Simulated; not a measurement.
What PBE and CCSD(T) cost for C3H10MoN2O2

C3H10MoN2O2 has 18 atoms, and is taken here with a charge of +1 and with spin multiplicity 2. A run at the CCSD(T)/def2-TZVPP level (413 basis functions) finished in 4.6 min, on one NVIDIA H100 GPU and 4 threads of an AMD EPYC 7R13 (Zen 3). Every run below took under five minutes.

Neighbour distances include: Mo–O 1.69 to 1.91 Å, Mo–N 1.73 to 1.93 Å, C–N 1.42 to 1.45 Å, O–H 0.96 Å. Single points, run with an electronic-structure code. Settings: unrestricted; core potential. Each run used one NVIDIA H100 GPU and 4 threads of an AMD EPYC 7R13 (Zen 3).

Method     Basis                       Energy (hartree)  Correlation energy (hartree)  Wall time  Notes
PBE-D4     def2-TZVPP (413 functions)  −448.10760        –                             14 s
r²SCAN-D4  def2-TZVPP (413 functions)  −448.33778        –                             13 s
B3LYP-D4   def2-TZVPP (413 functions)  −448.53457        –                             8.5 s
PBE0-D4    def2-TZVPP (413 functions)  −448.03936        –                             10 s
ωB97M-V    def2-TZVPP (413 functions)  −448.20818        –                             11 s
B2PLYP     def2-TZVPP (413 functions)  −448.11239        –                             12 s       7 frozen orbitals
MP2        def2-QZVPP (780 functions)  −447.58167        −2.05268                      75 s       7 frozen orbitals
CCSD(T)    def2-TZVPP (413 functions)  −447.57296        −2.06668                      4.6 min    7 frozen orbitals

No ratio to PBE-D4/def2-TZVPP is drawn for the higher levels, because of different settings or searches for a lower state. ⟨S²⟩ of the unrestricted determinant reaches 1.62, against 0.75 for a pure spin state. The T1 diagnostic reaches 0.054, so coupled cluster is less dependable here than usual.

The CCSD(T)/def2-TZVPP run was launched with:
    dft run in.yaml --threads 4 --pin off --events-out ev --progress --plain --max-ram 66560MiB --backend cuda --devices 0, --max-vram 37GiB

Times are wall-clock times, each measured once on a shared host, where other jobs can slow it. Other jobs may have used the GPU too. The program was a development build of December 2026, and later builds may differ in speed. Unless noted, its times include a search for a lower state from other starts. The results hold for the settings shown, and need not be converged.
